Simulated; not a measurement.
Timings for CH2GeO: r²SCAN and PBE0

CH2GeO (SMILES [CH2]1[O][Ge]1) has 5 atoms, and is taken here as neutral and with spin multiplicity 3, which need not be its ground state. A run at the PBE0/def2-TZVPD level (149 basis functions) took 11 s, on 2 threads of an Intel Xeon at 2.5 GHz (Skylake/Cascade Lake). Every run below took under a minute.

Neighbour distances: Ge–O 1.81 Å, Ge–C 1.96 Å, C–O 1.45 Å, C–H 1.09 Å. Single point, computed with an electronic-structure code. Settings: def2-TZVPD (149 functions); unrestricted. PBE0 took 11 s on 2 threads of an Intel Xeon at 2.5 GHz (Skylake/Cascade Lake). Result: energy −2191.07104 hartree.

Another geometry was used too. Neighbour distances: Ge–O 1.75 Å, Ge–C 1.94 Å, C–O 1.45 Å, C–H 1.09 Å. Single point, run with an electronic-structure code. Settings: def2-SVP (70 functions); unrestricted; no search from other starts. r²SCAN-D4 took 3.6 s on 2 threads of an Intel Xeon at 2.5 GHz (Skylake/Cascade Lake). Result: energy −2190.98339 hartree.

The PBE0/def2-TZVPD run was launched with:
    dft run input.yaml --threads 2 --pin off --max-ram 4350MiB --events-out events.jsonl --progress --plain --runs-dir runs

Each time is the wall time of a single run on a shared host, where other jobs can slow it. The times of the program are those of a development build of December 2026. Unless noted, its times include a search for a lower state from other starts. The results hold for the settings shown, and need not be converged.
